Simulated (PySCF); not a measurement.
# The cost of calculations on C6H7N

C6H7N (SMILES C=CCC=CC#N) has 14 atoms, and is taken here as neutral and with spin multiplicity 1. An NMR calculation at the PBE0/pcSseg-1 level (154 basis functions) needed 17 s in PySCF, on 1 thread of an Arm Neoverse V1. Every run below took under a minute.

Neighbour distances: C–N 1.15 Å, C–C 1.32 to 1.50 Å, C–H 1.08 to 1.09 Å. NMR calculations, run with PySCF 2.14.0 (with in-house routines). Settings: density fitting. Each one ran with 1 thread of an Arm Neoverse V1.
- LDA (MINI, 42 functions; also field gradients and a triplet excitation): 5.1 s; mean C shielding 123.6 ppm, mean H shielding 24.67 ppm, HOMO–LUMO gap 4.40 eV
- PBE0 (pcSseg-1, 154 functions; also field gradients): 17 s; mean C shielding 69.8 ppm, mean H shielding 26.62 ppm, HOMO–LUMO gap 6.33 eV
- X3LYP (pcSseg-1, 154 functions; also fields on a grid): 21 s; mean C shielding 65.0 ppm, mean H shielding 26.81 ppm, HOMO–LUMO gap 6.05 eV

No ratio to LDA/MINI is drawn for PBE0/pcSseg-1 or X3LYP/pcSseg-1, since the runs differ in settings.

Each time is the wall time of a single run on a shared host, where other jobs can slow it. Results belong to these settings; their convergence is not shown here.
